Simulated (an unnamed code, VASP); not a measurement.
# K2TiF6 at 6 levels of theory: results, times and hardware

The system is a crystal of composition K2TiF6. A run at the HSE06 level (9 atoms, 6×6×4 k mesh) finished in 2.8 min in the unnamed code, on 4 threads of an Intel Xeon 6975P-C (Granite Rapids).

Cell: 9 atoms, space group P-3m1, edges of 5.700, 5.700 and 4.604 Å, angles of 90°, 90° and 120°, 14.39 Å³ per atom. Single points with forces and stress, computed with the unnamed code. Settings: no spin polarisation.

| Method | Basis | k mesh | Gap (eV) | Pressure (GPa) | Largest force (eV/Å) | Wall time | Hardware | Notes |
| --- | --- | --- | --- | --- | --- | --- | --- | --- |
| PBE | PAW, 420 eV | 6×6×6 | 5.00 | 3.6 | 0.245 | 4.7 s | 4 threads, Intel Xeon 6975P-C (Granite Rapids) | also bands on a path and fields on a grid |
| r²SCAN | PAW, 500 eV | 6×6×4 | 5.48 | 0.0 | 0.001 | 6.3 s | 2 threads, Intel Xeon Platinum 8488C (Sapphire Rapids) |  |
| HF | PAW, 420 eV | 6×6×4 | 18.05 | 0.5 | 0.634 | 3.4 min | 4 threads, Intel Xeon 6975P-C (Granite Rapids) | also bands on a path |
| HSE06 | PAW, 420 eV | 6×6×4 | 7.15 | 0.5 | 0.261 | 2.8 min | 4 threads, Intel Xeon 6975P-C (Granite Rapids) | also bands on a path |
| PBE0 | PAW, 420 eV | 6×6×4 | 7.94 | 0.5 | 0.266 | 2.9 min | 4 threads, Intel Xeon 6975P-C (Granite Rapids) | also bands on a path |

At the same numerical settings on the same kind of machine, PBE0 took about 0.87 times as long as HF. A ratio under one can come from fewer iterations or a quieter host.

Starting cell: 9 atoms, space group P-3m1, edges of 5.715, 5.715 and 4.656 Å, angles of 90°, 90° and 120°, 14.63 Å³ per atom. Relaxations of cell and atoms, run with VASP 6.6.1. Settings: a 6×6×4 k mesh; no spin polarisation. Each run used 1 MPI rank on an AMD EPYC (Zen 5).

| Method | Basis | Relaxed volume (Å³/atom) | Gap (eV) |
| --- | --- | --- | --- |
| LDA | PAW (F, K_sv, Ti_sv), 600 eV | 13.03 | 4.94 |
| r²SCAN | PAW (F, K_sv, Ti_sv), 660 eV | 14.32 | 5.41 |

r²SCAN includes a first relaxation with PBE.

The HSE06 run was launched with `dft run input.yaml --threads 4 --pin off --max-ram 7372MiB --backend cpu --events-out ev --progress --plain --runs-dir out`.

Each time is the wall time of a single run on a host shared with other jobs, which makes it rough. The unnamed code was a development build of December 2026, and later builds may differ in speed. Gaps are read on the k mesh, which can miss the band edges. Results belong to these settings; their convergence is not shown here.
